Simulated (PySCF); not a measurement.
# Timings for C2H6B2Cl2N2: KT2 and PBE0

C2H6B2Cl2N2 (SMILES ClB(Cl)B1NCCN1) has 14 atoms, and is taken here as neutral and with spin multiplicity 1. An NMR calculation at the PBE0/pcSseg-1 level (180 basis functions) needed 53 s in PySCF, on 1 thread of an Intel Xeon at 2.5 GHz. Every run below took under five minutes.

Neighbour distances include: B–Cl 1.76 Å, C–N 1.45 Å, B–N 1.41 Å, C–C 1.55 Å. NMR calculations, run with PySCF 2.14.0 (with in-house routines). Settings: pcSseg-1 (180 functions); density fitting. Hardware for each run: 1 thread of an Intel Xeon at 2.5 GHz.
- KT2: 77 s; mean C shielding 134.4 ppm, mean H shielding 27.83 ppm, HOMO–LUMO gap 2.38 eV
- PBE0 (continuum solvent, acetonitrile): 53 s; mean C shielding 137.0 ppm, mean H shielding 27.77 ppm, HOMO–LUMO gap 4.14 eV

No ratio is drawn from the two times, since the runs differ in settings.

Each time is the wall time of a single run on a host shared with other jobs, which makes it rough. The results hold for the settings shown, and need not be converged.
